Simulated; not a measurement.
# The cost of calculations on InAlSiH4

InAlSiH4 has 7 atoms, and is taken here as neutral and with spin multiplicity 1. A run at the r²SCAN-D4/def2-SVP level (82 basis functions) took 1.8 s, on 1 thread of an Intel Xeon 6975P-C (Granite Rapids). Every run below took under ten seconds.

Neighbour distances: In–Si 2.82 Å, In–Al 2.95 Å, Al–Si 2.36 Å, Al–H 1.64 Å. No bond of normal length joins InAlSiH, H, H and H, which come within 0.87 Å. Single points, run with an electronic-structure code. Hardware for each run: 1 thread of an Intel Xeon 6975P-C (Granite Rapids).

| Method | Basis | Energy (hartree) | HOMO–LUMO gap (eV) | Wall time | Notes |
| --- | --- | --- | --- | --- | --- |
| r²SCAN-D4 | def2-SVP (82 functions) | −724.16676 | 0.73 | 1.8 s | no search from other starts; core potential |
| HF | STO-3G (49 functions) | −6209.48592 | – | 0.81 s |  |

No ratio is drawn from the two times, since the runs differ in settings.

The r²SCAN-D4/def2-SVP run was launched with `dft run input.yaml --threads 1 --pin off --max-ram 2610MiB --events-out events.jsonl --progress --plain --runs-dir runs`.

Times are wall-clock times, each measured once on a shared host, where other jobs can slow it. The program was a development build of December 2026, and later builds may differ in speed. Unless noted, its times include a search for a lower state from other starts. The results hold for the settings shown, and need not be converged.
